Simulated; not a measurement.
What PBE0 and CCSD(T) cost for CH4GaLiO

CH4GaLiO (SMILES [Li][O][GaH][CH3]) has 8 atoms, and is taken here as neutral and with spin multiplicity 1. A run at the CCSD(T)/def2-TZVP level (148 basis functions) took 33 s, on 2 threads of an Arm Neoverse V1. Every run below took under a minute.

Neighbour distances include: Ga–O 1.77 Å, Ga–C 1.99 Å, Li–O 1.63 Å, Ga–H 1.60 Å. Single points, computed with an electronic-structure code. Each one ran with 2 threads of an Arm Neoverse V1.

Method   Basis                       Energy (hartree)  Correlation energy (hartree)  HOMO–LUMO gap (eV)  Dipole (D)  Wall time  Notes
PBE0     def2-TZVPD (184 functions)  −2047.81254       –                             4.91                6.05        5.4 s      also forces
CCSD(T)  def2-TZVP (148 functions)   −2046.58709       −0.73057                      –                   –           33 s       11 frozen orbitals

No ratio is drawn from the two times, since the runs differ in settings.

The CCSD(T)/def2-TZVP run was launched with:
    dft run input.yaml --threads 2 --pin off --max-ram 4350MiB --events-out events.jsonl --progress --plain --runs-dir runs

Times are wall-clock times, each measured once on a shared host, where other jobs can slow it. The times of the program are those of a development build of December 2026. Unless noted, its times include a search for a lower state from other starts. Results belong to these settings; their convergence is not shown here.
